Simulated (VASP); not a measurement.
# YNb: results and run times by method

The system is a crystal of composition YNb. A run at the r²SCAN level (2 atoms, 7×7×7 k mesh) finished in 76 s in VASP, with 1 MPI rank on an Intel Xeon 6975P-C (Granite Rapids). Every run below took under ten minutes.

Cell: 2 atoms, space group Pm-3m, edges of 3.611 Å, angles of 90°, 23.55 Å³ per atom. Single points, computed with VASP 6.6.1. Settings: plane waves to 520 eV with PAW (Nb_sv, Y_sv); no spin polarisation.
- PBE (16×16×16 mesh): 8.4 min with 1 MPI rank on an Intel Xeon Platinum 8259CL (Cascade Lake); no gap, pressure −0.2 GPa
- r²SCAN (7×7×7 mesh; also bands on a path): 76 s with 1 MPI rank on an Intel Xeon 6975P-C (Granite Rapids); no gap, pressure 0.2 GPa

No ratio is drawn from the two times, since the runs differ in hardware and settings. A busy host probably lengthened the run of r²SCAN.

The r²SCAN run was launched with `mpirun -np 1 vasp_std > vasp.out`.

Each time is the wall time of a single run on a shared host, where other jobs can slow it. Results belong to these settings; their convergence is not shown here.
